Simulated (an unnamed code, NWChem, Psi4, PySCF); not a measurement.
# Timings for SiH3I: PBE, CCSD(T) and more

SiH3I (SMILES [SiH3]I) has 5 atoms, and is taken here as neutral and with spin multiplicity 1. A run at the CCSD(T)/def2-TZVP level (105 basis functions) needed 39 s in the unnamed code, on 1 thread of an AMD EPYC 7R43 (Zen 3).

Neighbour distances: Si–I 2.44 Å, Si–H 1.48 Å. Single points, computed with the unnamed code.

| Method | Basis | Energy (hartree) | Correlation energy (hartree) | HOMO–LUMO gap (eV) | Wall time | Hardware | Notes |
| --- | --- | --- | --- | --- | --- | --- | --- |
| PBE | def2-TZVP (105 functions) | −588.86904 | – | 4.97 | 7.5 s | 1 thread, AMD EPYC 7R43 (Zen 3) | core potential |
| revPBE | def2-TZVP (105 functions) | −589.02011 | – | 5.02 | 7.5 s | 1 thread, AMD EPYC 7R43 (Zen 3) | core potential |
| r²SCAN | def2-TZVP (105 functions) | −589.12732 | – | 5.62 | 13 s | 1 thread, AMD EPYC 7R43 (Zen 3) | core potential |
| HF | def2-TZVP (105 functions) | −587.38527 | – | 12.58 | 5.1 s | 1 thread, AMD EPYC 7R43 (Zen 3) | core potential |
| HSE06 | def2-TZVP (105 functions) | −588.91999 | – | 6.18 | 14 s | 1 thread, AMD EPYC 7R43 (Zen 3) | core potential |
| PBE0 | def2-TZVP (105 functions) | −588.92859 | – | 6.94 | 9.3 s | 1 thread, AMD EPYC 7R43 (Zen 3) | core potential |
| ωB97M-V | def2-TZVP (105 functions) | −588.99015 | – | 10.83 | 64 s | 1 thread, AMD EPYC 7R43 (Zen 3) | core potential |
| B2PLYP | def2-TZVP (105 functions) | −588.74600 | – | – | 20 s | 1 thread, AMD EPYC 7R43 (Zen 3) | 9 frozen orbitals; core potential |
| MP2 | def2-TZVP (105 functions) | −588.00233 | −0.61706 | – | 5.1 s | 1 thread, AMD EPYC 7R43 (Zen 3) | 9 frozen orbitals; core potential |
| RPA@PBE | def2-TZVP (105 functions) | −588.22259 | −0.86458 | – | 15 s | 1 thread, AMD EPYC 7R43 (Zen 3) | 9 frozen orbitals; core potential |
| CCSD(T) | def2-TZVP (105 functions) | −588.01159 | −0.62632 | – | 39 s | 1 thread, AMD EPYC 7R43 (Zen 3) | 9 frozen orbitals; core potential |
| CCSDT | STO-3G (39 functions) | −7138.14417 | −0.06754 | – | 0.93 s | 1 thread, Arm Neoverse V1 | 23 frozen orbitals |
| CCSDT(Q) | STO-3G (39 functions) | −7138.14418 | −0.06755 | – | 1.0 s | 1 thread, Arm Neoverse V1 | 23 frozen orbitals |
| CCSDTQ | STO-3G (39 functions) | −7138.14419 | −0.06756 | – | 17 s | 1 thread, Arm Neoverse V1 | 23 frozen orbitals |
| full CI | STO-3G (39 functions) | −7138.14419 | – | – | 11 s | 1 thread, Arm Neoverse V1 | 23 frozen orbitals |

With matching settings and hardware, B2PLYP/def2-TZVP took about 2.7 times as long as PBE/def2-TZVP, MP2/def2-TZVP about 0.68 times and RPA@PBE/def2-TZVP about 2.0 times. A ratio under one can come from fewer iterations or a quieter host. No ratio to PBE/def2-TZVP is drawn for some of the others, since the runs differ in hardware or settings. MP2/def2-TZVP gives 99 % of the correlation energy of CCSD(T)/def2-TZVP.

The geometry is the same as above. Single points, run with Psi4 1.11. Settings: def2-TZVP (105 functions); core potential.

| Method | Energy (hartree) | Correlation energy (hartree) | HOMO–LUMO gap (eV) | Dipole (D) | Hardware | Notes |
| --- | --- | --- | --- | --- | --- | --- |
| BLYP | −588.97455 | – | 4.91 | 1.04 | 1 thread, Intel Xeon Platinum 8259CL (Cascade Lake) |  |
| r²SCAN | −589.12706 | – | 5.62 | 1.11 | 1 thread, Intel Xeon Platinum 8259CL (Cascade Lake) |  |
| HF | −587.38527 | – | 12.58 | 1.42 | 1 thread, AMD EPYC 9R45 (Zen 5) |  |
| ωB97M-V | −588.99013 | – | 10.83 | 1.19 | 1 thread, Intel Xeon Platinum 8259CL (Cascade Lake) |  |
| DSD-PBEP86 | −588.44289 | – | – | – | 1 thread, AMD EPYC (Zen 3) | 9 frozen orbitals; density fitting for correlation |
| MP2 | −588.00233 | −0.61706 | – | – | 1 thread, AMD EPYC 9R45 (Zen 5) | 9 frozen orbitals |
| MP3 | −587.98539 | −0.60012 | – | – | 1 thread, AMD EPYC (Zen 3) | 9 frozen orbitals |
| CCSD(T) | −588.01159 | −0.62632 | – | – | 1 thread, AMD EPYC 9R45 (Zen 5) | 9 frozen orbitals |

MP2 gives 99 % of the correlation energy of CCSD(T).

The geometry is the same as above. Single points, computed with PySCF 2.14.0. Settings: def2-TZVP (105 functions); core potential. Hardware for each run: 1 thread of an Arm Neoverse V2.

| Method | Energy (hartree) | Correlation energy (hartree) | HOMO–LUMO gap (eV) | Dipole (D) | Notes |
| --- | --- | --- | --- | --- | --- |
| PBE | −588.86904 | – | 4.97 | 1.03 |  |
| r²SCAN | −589.12732 | – | 5.62 | 1.11 |  |
| B3LYP | −589.16173 | – | 6.48 | 1.13 |  |
| B2PLYP | −588.74600 | – | – | – | 9 frozen orbitals |
| CCSD(T) | −588.01159 | −0.62632 | – | – | 9 frozen orbitals |

The geometry is the same as above. Single points, computed with NWChem 7.3.0. Settings: def2-TZVP (105 functions); core potential.

| Method | Energy (hartree) | Correlation energy (hartree) | HOMO–LUMO gap (eV) | Dipole (D) | Hardware | Notes |
| --- | --- | --- | --- | --- | --- | --- |
| PBE | −588.86904 | – | 4.97 | 1.03 | 1 thread, Intel Xeon Platinum 8488C (Sapphire Rapids) | also forces |
| M06-L | −589.21125 | – | 5.57 | 0.89 | 1 thread, Intel Xeon 6975P-C (Granite Rapids) | also forces |
| HF | −587.38527 | – | 12.58 | 1.42 | 1 thread, Intel Xeon Platinum 8259CL (Cascade Lake) | also forces |
| PBE0 | −588.92859 | – | – | 1.14 | 1 thread, Intel Xeon 6975P-C (Granite Rapids) | also forces |
| B2PLYP | −588.74600 | – | – | – | 1 thread, Intel Xeon 6975P-C (Granite Rapids) | 9 frozen orbitals |
| MP2 | −588.00233 | −0.61706 | – | – | 1 thread, Intel Xeon Platinum 8259CL (Cascade Lake) | 9 frozen orbitals; also forces |
| CCSD(T) | −588.01159 | −0.62632 | – | – | 1 thread, Intel Xeon Platinum 8488C (Sapphire Rapids) | 9 frozen orbitals |

MP2 gives 99 % of the correlation energy of CCSD(T).

The CCSD(T)/def2-TZVP (unnamed code) run was launched with `dft run run.yaml --threads 1 --pin off --max-ram 3480MiB --events-out events.jsonl --progress --plain --runs-dir runs`.

Each time is the wall time of a single run on a shared host, where other jobs can slow it. The unnamed code was a development build of December 2026, and later builds may differ in speed. Unless noted, its times include a search for a lower state from other starts. Results belong to these settings; their convergence is not shown here.
